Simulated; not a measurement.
# Timings for LuTaOs2: PBE and r²SCAN

The system is a crystal of composition LuTaOs2. A relaxation of cell and atoms at the r²SCAN level (4 atoms, 12×12×12 k mesh) needed 2.5 min, on 1 thread of an Arm Neoverse V2.

Starting cell: 4 atoms, space group Fm-3m, edges of 4.598 Å, angles of 60°, 17.18 Å³ per atom. Relaxations of cell and atoms, computed with an electronic-structure code. Settings: a 12×12×12 k mesh; no spin polarisation.
- PBE (plane waves to 420 eV with PAW): 51 s on 1 thread of an Intel Xeon Platinum 8259CL (Cascade Lake); relaxed volume 17.16 Å³/atom, no gap
- r²SCAN (plane waves to 500 eV with PAW): 2.5 min on 1 thread of an Arm Neoverse V2; relaxed volume 16.88 Å³/atom, no gap

No cost ratio is given, since the runs differ in hardware and settings.

The r²SCAN run was launched with `dft run input.yaml --threads 1 --pin off --max-ram 2560MiB --backend cpu --events-out ev --progress --plain --runs-dir out`.

Each time is the wall time of a single run on a host shared with other jobs, which makes it rough. The times of the program are those of a development build of December 2026. The results hold for the settings shown, and need not be converged.
